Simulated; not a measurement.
Timings for C2H5Al: PBE, CCSD(T) and more

C2H5Al has 8 atoms, and is taken here with a charge of +1 and with spin multiplicity 2. A run at the CCSD(T)/def2-TZVPP level (174 basis functions) took 64 s, on 2 threads of an Arm Neoverse V1.

Neighbour distances: Al–C 1.91 Å, C–C 1.58 Å, Al–H 1.57 Å, C–H 1.09 Å. Single points, run with an electronic-structure code. Settings: unrestricted. Each one ran with 2 threads of an Arm Neoverse V1.

Method     Basis                       Energy (hartree)  Correlation energy (hartree)  Wall time  Notes
PBE-D4     def2-TZVPP (174 functions)  −321.07292        –                             3.0 s
r²SCAN-D4  def2-TZVPP (174 functions)  −321.24229        –                             6.5 s
B3LYP-D4   def2-TZVPP (174 functions)  −321.35159        –                             4.0 s
PBE0-D4    def2-TZVPP (174 functions)  −321.10681        –                             3.8 s
ωB97M-V    def2-TZVPP (174 functions)  −321.25035        –                             11 s
B2PLYP     def2-TZVPP (174 functions)  −321.12241        –                             15 s       7 frozen orbitals
MP2        def2-QZVPP (334 functions)  −320.68140        −0.41188                      30 s       7 frozen orbitals
CCSD(T)    def2-TZVPP (174 functions)  −320.69762        −0.43892                      64 s       7 frozen orbitals

No ratio to PBE-D4/def2-TZVPP is drawn for the higher levels, because of different settings or searches for a lower state.

The CCSD(T)/def2-TZVPP run was launched with:
    dft run in.yaml --threads 2 --pin off --events-out ev --progress --plain --max-ram 4352MiB

Times are wall-clock times, each measured once on a shared host, where other jobs can slow it. The times of the program are those of a development build of December 2026. Unless noted, its times include a search for a lower state from other starts. Results belong to these settings; their convergence is not shown here.
